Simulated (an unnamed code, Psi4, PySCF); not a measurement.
# The cost of calculations on N2O

N2O has 3 atoms, and is taken here as neutral and with spin multiplicity 1. A run at the CCSDT(Q)/cc-pVTZ level (90 basis functions) finished in 17 s in the unnamed code, on one NVIDIA H100 GPU and 5 threads of an AMD EPYC 7R13 (Zen 3).

Neighbour distances: N–O 1.19 Å, N–N 1.17 Å. Single points, run with the unnamed code.

| Method | Basis | Energy (hartree) | Correlation energy (hartree) | Wall time | Hardware | Notes |
| --- | --- | --- | --- | --- | --- | --- |
| PBE | cc-pVQZ (165 functions) | −184.57385 | – | 2.0 s | 1 × NVIDIA H100 + 5 threads, AMD EPYC 7R13 (Zen 3) | unrestricted |
| B97M-V | cc-pVQZ (165 functions) | −184.70577 | – | 2.1 s | 1 × NVIDIA H100 + 5 threads, AMD EPYC 7R13 (Zen 3) | unrestricted |
| r²SCAN | cc-pVQZ (165 functions) | −184.66106 | – | 1.4 s | 1 × NVIDIA H100 + 5 threads, AMD EPYC 7R13 (Zen 3) | unrestricted |
| HF | cc-pVQZ (165 functions) | −183.74955 | – | 4.1 s | 1 thread, AMD EPYC 7R13 (Zen 3) | unrestricted |
| HSE06 | cc-pVQZ (165 functions) | −184.53695 | – | 2.0 s | 1 × NVIDIA H100 + 5 threads, AMD EPYC 7R13 (Zen 3) | unrestricted |
| PBE0 | cc-pVQZ (165 functions) | −184.54479 | – | 1.4 s | 1 × NVIDIA H100 + 5 threads, AMD EPYC 7R13 (Zen 3) | unrestricted |
| ωB97M-V | cc-pVQZ (165 functions) | −184.69437 | – | 2.5 s | 1 × NVIDIA H100 + 5 threads, AMD EPYC 7R13 (Zen 3) | unrestricted |
| B2PLYP | cc-pVQZ (165 functions) | −184.64416 | – | 2.4 s | 1 × NVIDIA H100 + 5 threads, AMD EPYC 7R13 (Zen 3) | 3 frozen orbitals; unrestricted |
| RPA@PBE | cc-pVQZ (165 functions) | −184.73589 | −1.02994 | 2.4 s | 1 × NVIDIA H100 + 5 threads, AMD EPYC 7R13 (Zen 3) | 3 frozen orbitals; unrestricted |
| CCSD(T) | cc-pVQZ (165 functions) | −184.45661 | −0.70705 | 2.8 s | 1 × NVIDIA H100 + 5 threads, AMD EPYC 7R13 (Zen 3) | 3 frozen orbitals; unrestricted |
| CCSDT(Q) | cc-pVTZ (90 functions) | −184.40764 | −0.67121 | 17 s | 1 × NVIDIA H100 + 5 threads, AMD EPYC 7R13 (Zen 3) | 3 frozen orbitals; unrestricted |
| CCSDTQ | STO-3G (15 functions) | −181.45674 | −0.24269 | 77 s | 1 thread, AMD EPYC 7R13 (Zen 3) | 3 frozen orbitals; unrestricted |
| full CI | STO-3G (15 functions) | −181.45684 | – | 0.64 s | 1 thread, AMD EPYC 7R13 (Zen 3) | 3 frozen orbitals |

No ratio to PBE/cc-pVQZ is drawn for the higher levels, because of different hardware or settings or searches for a lower state. ⟨S²⟩ of the unrestricted determinant reaches 0.75, against 0.00 for a pure spin state. The T1 diagnostic reaches 0.095, so coupled cluster is less dependable here than usual.

Another geometry was used too. Neighbour distances: N–O 1.17 Å, N–N 1.12 Å. Single points, computed with PySCF 2.14.0. Hardware for each run: 1 thread of an Arm Neoverse V1.

| Method | Basis | Energy (hartree) | Correlation energy (hartree) | HOMO–LUMO gap (eV) | Dipole (D) | Notes |
| --- | --- | --- | --- | --- | --- | --- |
| PBE | STO-6G (15 functions) | −183.72239 | – | 6.61 | 0.71 |  |
| r²SCAN | STO-6G (15 functions) | −183.85182 | – | 7.09 | 0.63 |  |
| PBE0 | STO-6G (15 functions) | −183.71765 | – | 9.11 | 0.52 |  |
| B2PLYP | STO-6G (15 functions) | −183.66046 | – | – | – | 3 frozen orbitals |
| MP2 | STO-6G (15 functions) | −183.18036 | −0.23887 | – | – | 3 frozen orbitals |
| CISD | STO-6G (15 functions) | −183.15124 | −0.20974 | – | – | 3 frozen orbitals |
| G₀W₀@PBE0 | def2-TZVP (93 functions) | – | – | 15.50 | – |  |
| CCSD(T) | STO-6G (15 functions) | −183.18441 | −0.24291 | – | – | 3 frozen orbitals |
| CCSDTQ | STO-6G (15 functions) | −183.18578 | −0.24429 | – | – | 3 frozen orbitals |

The GW gap is that between quasiparticle levels. CCSDTQ/STO-6G lies 1.37 millihartree below CCSD(T)/STO-6G.

Neighbour distances at the start: N–O 1.19 Å, N–N 1.13 Å. Geometry optimisations, run with the unnamed code.

| Method | Basis | Energy (hartree) | Correlation energy (hartree) | Dipole (D) | Wall time | Hardware | Notes |
| --- | --- | --- | --- | --- | --- | --- | --- |
| PBE | aug-cc-pVTZ (138 functions) | −184.56371 | – | 0.13 | 2.3 s | 4 threads, AMD EPYC 7R43 (Zen 3) |  |
| r²SCAN | aug-cc-pVTZ (138 functions) | −184.65419 | – | 0.11 | 5.0 s | 4 threads, Intel Xeon Platinum 8375C (Ice Lake) |  |
| B3LYP | aug-cc-pVTZ (138 functions) | −184.73801 | – | 0.08 | 4.1 s | 4 threads, Intel Xeon Platinum 8375C (Ice Lake) |  |
| B2PLYP | aug-cc-pVTZ (138 functions) | −184.62611 | – | – | 6.9 s | 4 threads, Intel Xeon 6975P-C (Granite Rapids) | 3 frozen orbitals |
| MP2 | aug-cc-pVTZ (138 functions) | −184.40680 | −0.66332 | – | 8.8 s | 4 threads, Intel Xeon Platinum 8375C (Ice Lake) | 3 frozen orbitals |
| CCSD(T) | cc-pVTZ (90 functions) | −184.40718 | −0.65951 | – | 33 s | 4 threads, AMD EPYC 7R43 (Zen 3) | 3 frozen orbitals; no search from other starts |

No ratio to PBE/aug-cc-pVTZ is drawn for the higher levels, since the runs differ in hardware or settings. Some correlated runs don't start from the lowest Hartree–Fock determinant.

Neighbour distances: N–O 1.17 Å, N–N 1.12 Å. Single points, run with Psi4 1.11. Settings: cc-pVTZ (90 functions).

| Method | Energy (hartree) | Correlation energy (hartree) | HOMO–LUMO gap (eV) | Dipole (D) | Hardware | Notes |
| --- | --- | --- | --- | --- | --- | --- |
| PBE | −184.55945 | – | 7.07 | 0.19 | 1 thread, AMD EPYC 7R43 (Zen 3) |  |
| r²SCAN | −184.65164 | – | 7.60 | 0.14 | 1 thread, AMD EPYC 7R43 (Zen 3) | also forces |
| HF | −183.75195 | – | 17.73 | 0.55 | 1 thread, Intel Xeon Platinum 8259CL (Cascade Lake) | also forces |
| ωB97M-V | −184.68598 | – | 14.37 | 0.10 | 1 thread, Intel Xeon at 2.5 GHz (Skylake/Cascade Lake) |  |
| B2PLYP | −184.61940 | – | – | – | 1 thread, Intel Xeon at 2.5 GHz (Skylake/Cascade Lake) | 3 frozen orbitals; density fitting for correlation |
| MP2 | −184.39115 | −0.63920 | – | – | 1 thread, Intel Xeon Platinum 8259CL (Cascade Lake) | 3 frozen orbitals |
| MP3 | −184.36175 | −0.60980 | – | – | 1 thread, Intel Xeon 6975P-C (Granite Rapids) | 3 frozen orbitals |
| CCSD(T) | −184.40634 | −0.65439 | – | – | 1 thread, Intel Xeon Platinum 8259CL (Cascade Lake) | 3 frozen orbitals |

No ratio to PBE is drawn for the higher levels, since the runs differ in hardware or settings. MP2 gives 98 % of the correlation energy of CCSD(T).

The CCSDT(Q)/cc-pVTZ run was launched with `dft run in.yaml --threads 5 --pin off --events-out ev --progress --plain --max-ram 130560MiB --backend cuda --devices 0, --max-vram 75GiB`.

Each time is the wall time of a single run on a shared host, where other jobs can slow it. The unnamed code was a development build of December 2026, and later builds may differ in speed. Unless noted, its times include a search for a lower state from other starts. Results belong to these settings; their convergence is not shown here.
